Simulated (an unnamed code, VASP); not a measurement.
# Timings for SnSi7O16: PBE, HSE06 and more

The system is a supercell of composition SnSi7O16 with a charge of +1 per cell. A run at the HSE06 level (24 atoms, 1×1×1 shifted k mesh) finished in 38 s in the unnamed code, on 8 threads of an Arm Neoverse V2, building on an earlier run.

Cell: 24 atoms, edges of 8.726, 8.726 and 7.186 Å, angles of 65.7°, 65.7° and 48.6°, 15.27 Å³ per atom. Single points with forces, computed with the unnamed code. Settings: a 1×1×1 shifted k mesh; spin-polarised; total moment held. Hardware for each run: 8 threads of an Arm Neoverse V2.

| Method | Basis | Gap (eV) | Largest force (eV/Å) | Net moment (μB) | Wall time | Notes |
| --- | --- | --- | --- | --- | --- | --- |
| PBE | PAW (an earlier set), 550 eV | 0.16 | 0.019 | 1.00 | 7.1 s |  |
| r²SCAN | PAW (an earlier set), 500 eV | 0.18 | 0.402 | 1.00 | 9.1 s |  |
| HSE06 | PAW (an earlier set), 420 eV | 0.57 | 0.542 | 1.00 | 38 s | started from an earlier run; also populations, field gradients and analysis of states |

No ratio to PBE is drawn for r²SCAN or HSE06, since the runs differ in settings. At one k point in this cell, the results of HSE06 may be off.

The cell is the same as above. Single points with forces, stress and populations, run with VASP 6.6.1. Settings: a 1×1×1 shifted k mesh; spin-polarised; symmetry off; total moment held. Each run used 1 MPI rank on an Intel Xeon.

| Method | Basis | Largest force (eV/Å) | Net moment (μB) | Notes |
| --- | --- | --- | --- | --- |
| PBE | PAW (O, Si, Sn_d), 520 eV | 0.058 | 1.00 |  |
| r²SCAN | PAW (O, Si, Sn_d), 580 eV | 0.367 | 1.00 | also fields on a grid |
| HSE06 | PAW (O, Si, Sn_d), 520 eV | 0.522 | 1.00 | PRECFOCK = Fast; also field gradients |

The HSE06 (unnamed code) run was launched with `dft run input.yaml --threads 8 --pin off --max-ram 19783MiB --backend cpu --events-out ev --progress --plain --runs-dir out`.

Each time is the wall time of a single run on a shared host, where other jobs can slow it. The times of the unnamed code are those of a development build of December 2026. With spin, its times can include a search for a lower state. Gaps lie between the cell's highest filled and lowest empty level on the k mesh. The 1×1×1 mesh is coarse, and a denser one would cost more. The results hold for the settings shown, and need not be converged.
